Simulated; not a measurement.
# The cost of calculations on C2H8BCaO

C2H8BCaO has 13 atoms, and is taken here with a charge of +1 and with spin multiplicity 3, which need not be its ground state. A run at the PBE0/def2-TZVPD level (259 basis functions) took 20 s, on 2 threads of an Arm Neoverse V2. Every run below took under a minute.

Neighbour distances include: Ca–O 2.26 Å, Ca–C 2.79 Å, B–O 1.23 Å, B–C 1.52 Å. Single point, computed with an electronic-structure code. Settings: def2-TZVPD (259 functions); unrestricted. PBE0 took 20 s on 2 threads of an Arm Neoverse V2. Result: energy −858.10199 hartree.

Another geometry was used too. Neighbour distances include: Ca–O 2.14 Å, Ca–C 2.98 Å, B–O 1.20 Å, B–C 1.52 Å. Single point, run with an electronic-structure code. Settings: def2-SVP (120 functions); unrestricted; no search from other starts. r²SCAN-D4 took 5.1 s on 2 threads of an Arm Neoverse V2. Result: energy −858.04645 hartree.

The PBE0/def2-TZVPD run was launched with `dft run input.yaml --threads 2 --pin off --max-ram 4350MiB --events-out events.jsonl --progress --plain --runs-dir runs`.

Times are wall-clock times, each measured once on a shared host, where other jobs can slow it. The program was a development build of December 2026, and later builds may differ in speed. Unless noted, its times include a search for a lower state from other starts. The results hold for the settings shown, and need not be converged.
